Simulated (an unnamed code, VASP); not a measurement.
How long does r²SCAN take for WOsB4?

The system is a crystal of composition WOsB4. A run at the r²SCAN level (6 atoms, 14×14×5 k mesh) finished in 7.7 min in VASP, with 1 MPI rank on an Intel Xeon.

Starting cell: 6 atoms, space group P-6m2, edges of 2.920, 2.920 and 7.524 Å, angles of 90°, 90° and 120°, 9.26 Å³ per atom. Relaxation of cell and atoms, computed with the unnamed code. Settings: plane waves to 420 eV with PAW; a 15×15×6 k mesh; no spin polarisation; PBE. Result: relaxed volume 9.33 Å³/atom, no gap.

Another cell: 6 atoms, space group P-6m2, edges of 3.008, 3.008 and 7.524 Å, angles of 90°, 90° and 120°, 9.83 Å³ per atom. Single point with forces and stress, run with VASP 6.6.1. Settings: plane waves to 660 eV with PAW (B, Os, W_sv); a 14×14×5 k mesh; no spin polarisation. r²SCAN took 7.7 min with 1 MPI rank on an Intel Xeon. Result: no gap, pressure −15.4 GPa, largest force 0.172 eV/Å.

The time of r²SCAN includes a first step with PBE, which took 2.2 min.

Each step of the r²SCAN run was launched with:
    mpirun -np 1 vasp_std > vasp.out

Each time is the wall time of a single run on a shared host, where other jobs can slow it. Results belong to these settings; their convergence is not shown here.
